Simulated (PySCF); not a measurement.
# How long does B3LYP take for PmH3S3?

PmH3S3 has 7 atoms, and is taken here as neutral and with spin multiplicity 1. A run at the B3LYP level (102 basis functions) needed 4.3 s in PySCF, on 2 threads of an Arm Neoverse V2, building on an earlier run. Every run below took under ten seconds.

Neighbour distances: Pm–S 2.64 Å, S–H 1.35 Å. Single points with forces, run with PySCF 2.14.0. Settings: Pm lcecp-1-SVP with ECP50, S def2-SVP, H def2-SVP (102 functions); density fitting; 4 f electrons in the core, outside the multiplicity; started from an earlier run. Each one ran with 2 threads of an Arm Neoverse V2.
- B3LYP: 4.3 s; energy −1230.33419 hartree, HOMO–LUMO gap 4.31 eV, dipole 0.55 D
- TPSSh: 6.0 s; energy −1230.32830 hartree, HOMO–LUMO gap 4.06 eV, dipole 0.56 D

No cost ratio is given, because of a start from an earlier run.

The B3LYP run was launched with `OMP_NUM_THREADS=2 python run.py`.

Each time is the wall time of a single run on a shared host, where other jobs can slow it. The results hold for the settings shown, and need not be converged.
